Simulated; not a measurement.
# B7H6Br: results and run times by method

B7H6Br has 14 atoms, and is taken here with a charge of −2 and with spin multiplicity 1. A run at the RPA@PBE/def2-SVPD level (229 basis functions) took 16 s, on 4 threads of an Arm Neoverse V1, building on an earlier run. Every run below took under a minute.

Neighbour distances: B–Br 2.08 Å, B–B 1.64 to 1.84 Å, B–H 1.22 to 1.23 Å. Single points, computed with an electronic-structure code. Settings: no search from other starts; started from an earlier run. Each one ran with 4 threads of an Arm Neoverse V1.

| Method | Basis | Energy (hartree) | Correlation energy (hartree) | HOMO–LUMO gap (eV) | Wall time | Notes |
| --- | --- | --- | --- | --- | --- | --- |
| PBE-D4 | def2-TZVPD (370 functions) | −2751.19887 | – | 1.97 | 11 s | also forces |
| r²SCAN-D4 | def2-TZVPD (370 functions) | −2751.73356 | – | 2.53 | 16 s |  |
| B3LYP-D4 | def2-TZVPD (370 functions) | −2751.92085 | – | 3.02 | 17 s |  |
| BHLYP-D4 | def2-TZVPD (370 functions) | −2751.74360 | – | 4.54 | 18 s |  |
| PBE0-D4 | def2-TZVPD (370 functions) | −2751.33577 | – | 3.35 | 17 s |  |
| B2PLYP | def2-TZVPD (370 functions) | −2751.26236 | – | – | 34 s | 16 frozen orbitals |
| MP2 | def2-SVPD (229 functions) | −2749.19356 | −0.96274 | – | 6.5 s | 16 frozen orbitals |
| RPA@PBE | def2-SVPD (229 functions) | −2749.69434 | −1.51484 | – | 16 s | 16 frozen orbitals |

No ratio to PBE-D4/def2-TZVPD is drawn for the higher levels, since the runs differ in settings. The highest filled level lies above zero in at least one run, where the extra charge is then held only by the finite basis.

The RPA@PBE/def2-SVPD run was launched with `dft run in.yaml --threads 4 --pin off --events-out ev --progress --plain --max-ram 4787MiB`.

Each time is the wall time of a single run on a shared host, where other jobs can slow it. The times of the program are those of a development build of December 2026. Results belong to these settings; their convergence is not shown here.
